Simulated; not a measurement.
# C3H6BCl at 3 levels of theory: results, times and hardware

C3H6BCl (SMILES BC1(Cl)CC1) has 11 atoms, and is taken here as neutral and with spin multiplicity 1. A run at the CCSD(T)/def2-SVP level (104 basis functions) took 7.2 s, on 2 threads of an Intel Xeon Platinum 8259CL (Cascade Lake). Every run below took under ten seconds.

Neighbour distances include: C–Cl 1.79 Å, C–C 1.48 to 1.54 Å, B–C 1.53 Å, C–H 1.10 Å. Single points, computed with an electronic-structure code. Hardware for each run: 2 threads of an Intel Xeon Platinum 8259CL (Cascade Lake).
- MP2 (def2-TZVPP, 250 functions; 9 frozen orbitals): 6.6 s; energy −602.08277 hartree, correlation energy −0.79256 hartree
- CCSD(T) (def2-SVP, 104 functions; 9 frozen orbitals): 7.2 s; energy −601.68617 hartree, correlation energy −0.70771 hartree

No cost ratio is given, since the runs differ in settings.

Another geometry was used too. Neighbour distances include: C–Cl 1.78 Å, C–C 1.48 to 1.52 Å, B–C 1.53 Å, C–H 1.08 Å. Single point, run with an electronic-structure code. Settings: def2-SVP (104 functions); no search from other starts. r²SCAN-D4 took 1.7 s on 2 threads of an Intel Xeon Platinum 8259CL (Cascade Lake). Result: energy −602.55281 hartree, HOMO–LUMO gap 4.54 eV.

The CCSD(T)/def2-SVP run was launched with `dft run input.yaml --threads 2 --pin off --max-ram 5220MiB --events-out events.jsonl --progress --plain --runs-dir runs`.

Times are wall-clock times, each measured once on a host shared with other jobs, which makes it rough. The program was a development build of December 2026, and later builds may differ in speed. Unless noted, its times include a search for a lower state from other starts. Results belong to these settings; their convergence is not shown here.
